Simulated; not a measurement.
# C5H9ClOSi: results and run times by method

C5H9ClOSi (SMILES C=C(Cl)O[SiH2]C(=C)C) has 17 atoms, and is taken here as neutral and with spin multiplicity 1. A run at the r²SCAN-D4/def2-SVP level (165 basis functions) finished in 3.0 s, on 4 threads of an Arm Neoverse V1. Every run below took under ten seconds.

Neighbour distances include: C–Cl 1.74 Å, Si–O 1.65 Å, Si–C 1.89 Å, C–O 1.32 Å. Single points, computed with an electronic-structure code. Each run used 4 threads of an Arm Neoverse V1.

| Method | Basis | Energy (hartree) | Wall time | Notes |
| --- | --- | --- | --- | --- |
| r²SCAN-D4 | def2-SVP (165 functions) | −1020.20337 | 3.0 s | no search from other starts |
| HF | STO-3G (57 functions) | −1006.24977 | 0.30 s |  |

No cost ratio is given, since the runs differ in settings.

The r²SCAN-D4/def2-SVP run was launched with `dft run input.yaml --threads 4 --pin off --max-ram 7830MiB --events-out events.jsonl --progress --plain --runs-dir runs`.

Each time is the wall time of a single run on a host shared with other jobs, which makes it rough. The program was a development build of December 2026, and later builds may differ in speed. Unless noted, its times include a search for a lower state from other starts. Results belong to these settings; their convergence is not shown here.
